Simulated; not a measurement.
KGeNO: results and run times by method

KGeNO has 4 atoms, and is taken here as neutral and with spin multiplicity 1. A run at the CCSD(T)/def2-TZVPP level (143 basis functions) needed 27 s, on 1 thread of an Arm Neoverse V1. Every run below took under a minute.

Neighbour distances: K–Ge 4.02 Å, Ge–O 1.65 Å, Ge–N 1.66 Å, K–N 2.39 Å. Single points, computed with an electronic-structure code. Each run used 1 thread of an Arm Neoverse V1.

Method   Basis                       Energy (hartree)  Correlation energy (hartree)  HOMO–LUMO gap (eV)  Dipole (D)  Wall time  Notes
PBE0     def2-TZVPD (167 functions)  −2806.35350       –                             4.15                13.18       10 s       also forces
CCSD(T)  def2-TZVPP (143 functions)  −2804.72405       −0.90078                      –                   –           27 s       16 frozen orbitals

No ratio is drawn from the two times, since the runs differ in settings.

Another geometry was used too. Neighbour distances: K–Ge 3.74 Å, Ge–O 1.59 Å, Ge–N 1.65 Å, K–N 2.35 Å. Single point, run with an electronic-structure code. Settings: def2-SVP (84 functions); no search from other starts. r²SCAN-D4 took 2.9 s on 1 thread of an Arm Neoverse V1. Result: energy −2806.31702 hartree.

The CCSD(T)/def2-TZVPP run was launched with:
    dft run input.yaml --threads 1 --pin off --max-ram 2610MiB --events-out events.jsonl --progress --plain --runs-dir runs

Each time is the wall time of a single run on a shared host, where other jobs can slow it. The program was a development build of December 2026, and later builds may differ in speed. Unless noted, its times include a search for a lower state from other starts. Results belong to these settings; their convergence is not shown here.
